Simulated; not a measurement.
MoRh2: results and run times by method

The system is a crystal of composition MoRh2. A run at the r²SCAN level (6 atoms, 8×8×8 k mesh) needed 47 s, on 1 thread of an Arm Neoverse V2. Every run below took under five minutes.

Cell: 6 atoms, space group Cmcm, edges of 4.787, 4.787 and 4.349 Å, angles of 90°, 90° and 60.6°, 14.47 Å³ per atom. Single points with forces and stress, computed with an electronic-structure code. Settings: an 8×8×8 k mesh; no spin polarisation. Each run used 1 thread of an Arm Neoverse V2.

Method  Basis        Gap (eV)  Pressure (GPa)  Largest force (eV/Å)  Wall time  Notes
PBE     PAW, 420 eV  none      0.0             0.003                 2.0 min    also bands on a path, DOS, Bader charges, populations and fields on a grid
r²SCAN  PAW, 500 eV  none      −5.4            0.076                 47 s

No ratio is drawn from the two times, since the runs differ in settings.

The r²SCAN run was launched with:
    dft run input.yaml --threads 1 --pin off --max-ram 2560MiB --backend cpu --events-out ev --progress --plain --runs-dir out

Times are wall-clock times, each measured once on a shared host, where other jobs can slow it. The times of the program are those of a development build of December 2026. The results hold for the settings shown, and need not be converged.
